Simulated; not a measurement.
Timings for GaNH6: PBE and PBE0

GaNH6 has 8 atoms, and is taken here with a charge of +1 and with spin multiplicity 2. A run at the PBE0-D4/def2-TZVP level (115 basis functions) took 0.80 s, on 4 threads of an AMD EPYC 7B13 (Zen 3), building on an earlier run.

Neighbour distances: Ga–N 2.07 Å, Ga–H 1.54 Å, N–H 1.02 Å. No bond of normal length joins GaNH5 and H, which come within 1.99 Å. Single points, computed with an electronic-structure code. Settings: def2-TZVP (115 functions); unrestricted; no search from other starts; started from an earlier run. Hardware for each run: 4 threads of an AMD EPYC 7B13 (Zen 3).

Method   Energy (hartree)  Wall time
PBE-D4   −1982.53620       1.0 s
PBE0-D4  −1982.58375       0.80 s

No cost ratio is given, because of a start from an earlier run.

The PBE0-D4 run was launched with:
    dft run in.yaml --threads 4 --pin off --events-out ev --progress --plain --max-ram 3916MiB

Times are wall-clock times, each measured once on a shared host, where other jobs can slow it. The times of the program are those of a development build of December 2026. Results belong to these settings; their convergence is not shown here.
